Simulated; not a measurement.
# C3H4Cl2: results and run times by method

C3H4Cl2 (SMILES CC(Cl)=CCl) has 9 atoms, and is taken here as neutral and with spin multiplicity 1. A run at the CCSD(T)/def2-TZVPP level (233 basis functions) needed 2.8 min, on 4 threads of an Arm Neoverse N1. Every run below took under five minutes.

Neighbour distances: C–Cl 1.72 to 1.73 Å, C–C 1.33 to 1.48 Å, C–H 1.08 to 1.09 Å. Single points, run with an electronic-structure code. Each one ran with 4 threads of an Arm Neoverse N1.

| Method | Basis | Energy (hartree) | Correlation energy (hartree) | HOMO–LUMO gap (eV) | Dipole (D) | Wall time | Notes |
| --- | --- | --- | --- | --- | --- | --- | --- |
| PBE-D4 | def2-TZVPP (233 functions) | −1036.65751 | – | 4.64 | 0.72 | 3.6 s | also forces |
| r²SCAN-D4 | def2-TZVPP (233 functions) | −1037.04965 | – | 5.04 | 0.77 | 7.5 s | also forces |
| PBE0-D4 | def2-TZVPP (233 functions) | −1036.74186 | – | 6.77 | – | 4.3 s |  |
| ωB97M-V | def2-TZVPP (233 functions) | −1037.07895 | – | 11.03 | 0.71 | 16 s | also forces |
| ωB97X-V | def2-TZVPP (233 functions) | −1037.00872 | – | 11.25 | – | 11 s |  |
| B2PLYP | def2-TZVPP (233 functions) | −1036.81117 | – | – | – | 8.0 s | 13 frozen orbitals |
| MP2 | def2-QZVPP (431 functions) | −1035.95165 | −0.94510 | – | – | 36 s | 13 frozen orbitals |
| CCSD(T) | def2-TZVPP (233 functions) | −1035.94285 | −0.96691 | – | – | 2.8 min | 13 frozen orbitals |

With matching settings and hardware, r²SCAN-D4/def2-TZVPP took about 2.1 times as long as PBE-D4/def2-TZVPP, and ωB97M-V/def2-TZVPP about 4.4 times. No ratio to PBE-D4/def2-TZVPP is drawn for the other higher levels, since the runs differ in settings.

The CCSD(T)/def2-TZVPP run was launched with `dft run in.yaml --threads 4 --pin off --events-out ev --progress --plain --max-ram 10444MiB`.

Times are wall-clock times, each measured once on a shared host, where other jobs can slow it. The program was a development build of December 2026, and later builds may differ in speed. Unless noted, its times include a search for a lower state from other starts. Results belong to these settings; their convergence is not shown here.
